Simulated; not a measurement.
# Al16N15F at 3 levels of theory: results, times and hardware

The system is a supercell of composition Al16N15F with a charge of +1 per cell. A run at the HSE06 level (32 atoms, 1×1×1 shifted k mesh) took 52 s, on one NVIDIA H100 GPU and 2 threads of an AMD EPYC 7R13 (Zen 3), building on an earlier run.

Cell: 32 atoms, edges of 6.260, 6.260 and 10.036 Å, angles of 90°, 90° and 120°, 10.65 Å³ per atom. Single points with forces, run with an electronic-structure code. Settings: a 1×1×1 shifted k mesh; spin-polarised; total moment held. Each one ran with one NVIDIA H100 GPU and 2 threads of an AMD EPYC 7R13 (Zen 3).
- PBE (plane waves to 550 eV with PAW): 31 s; gap 1.11 eV, largest force 0.021 eV/Å, net moment 1.00 μB
- r²SCAN (plane waves to 500 eV with PAW): 28 s; gap 1.71 eV, largest force 0.183 eV/Å, net moment 1.00 μB
- HSE06 (plane waves to 420 eV with PAW; started from an earlier run; also populations, field gradients and analysis of states): 52 s; gap 2.17 eV, largest force 0.223 eV/Å, net moment 1.00 μB

No ratio to PBE is drawn for r²SCAN or HSE06, since the runs differ in settings. At one k point in this cell, the results of HSE06 may be off. A busy host probably lengthened the runs of PBE and r²SCAN.

Times are wall-clock times, each measured once on a host shared with other jobs, which makes it rough. Other jobs may have used the GPU too. The program was a development build of December 2026, and later builds may differ in speed. With spin, its times can include a search for a lower state. Gaps lie between the cell's highest filled and lowest empty level on the k mesh. The 1×1×1 mesh is coarse, and a denser one would cost more. Results belong to these settings; their convergence is not shown here.
